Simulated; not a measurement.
Y2Ni2Al: results and run times by method

The system is a crystal of composition Y2Ni2Al. A run at the r²SCAN level (5 atoms, 12×12×12 k mesh) took 2.8 min, on 1 thread of an Arm Neoverse V2. Every run below took under five minutes.

Cell: 5 atoms, space group Immm, edges of 5.373 Å, angles of 134.3°, 119.9° and 78.6°, 18.65 Å³ per atom. Single points with forces, stress and fields on a grid, run with an electronic-structure code. Settings: a 12×12×12 k mesh; no spin polarisation. Each one ran with 1 thread of an Arm Neoverse V2.

Method  Basis        Gap (eV)  Pressure (GPa)  Largest force (eV/Å)  Wall time  Notes
PBE     PAW, 420 eV  none      1.5             0.045                 55 s       also populations
r²SCAN  PAW, 500 eV  none      0.2             0.040                 2.8 min

No ratio is drawn from the two times, since the runs differ in settings.

The r²SCAN run was launched with:
    dft run input.yaml --threads 1 --pin off --max-ram 2560MiB --backend cpu --events-out ev --progress --plain --runs-dir out

Times are wall-clock times, each measured once on a host shared with other jobs, which makes it rough. The program was a development build of December 2026, and later builds may differ in speed. Results belong to these settings; their convergence is not shown here.
